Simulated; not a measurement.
# BaMnO3 at 3 levels of theory: results, times and hardware

The system is a crystal of composition BaMnO3. A run at the r²SCAN level (10 atoms, 6×6×4 k mesh) finished in 12 s, on 4 threads of an Intel Xeon Platinum 8488C (Sapphire Rapids). Every run below took under a minute.

Cell: 10 atoms, space group P6_3/mmc, edges of 5.726, 5.726 and 4.883 Å, angles of 90°, 90° and 120°, 13.86 Å³ per atom. Single points with forces, stress and populations, run with an electronic-structure code. Settings: a 6×6×4 k mesh; spin-polarised. Each run used 4 threads of an Intel Xeon Platinum 8488C (Sapphire Rapids).

| Method | Basis | Gap (eV) | Pressure (GPa) | Largest force (eV/Å) | Net moment (μB) | Wall time | Notes |
| --- | --- | --- | --- | --- | --- | --- | --- |
| PBE | PAW, 420 eV | 0.24 | 2.3 | 0.277 | 6.00 | 5.8 s |  |
| PBEsol+U | PAW, 420 eV | 1.71 | −1.2 | 0.149 | 6.00 | 7.8 s | U = 3.9 eV on Mn |
| r²SCAN | PAW, 500 eV | 1.22 | −1.1 | 0.071 | 6.00 | 12 s |  |

No ratio to PBE is drawn for r²SCAN, since the runs differ in settings.

The r²SCAN run was launched with `dft run input.yaml --threads 4 --pin off --max-ram 10240MiB --backend cpu --events-out ev --progress --plain --runs-dir out`.

Times are wall-clock times, each measured once on a shared host, where other jobs can slow it. The program was a development build of December 2026, and later builds may differ in speed. Gaps are read on the k mesh, which can miss the band edges. Some runs may not have reached the lowest state. The results hold for the settings shown, and need not be converged.
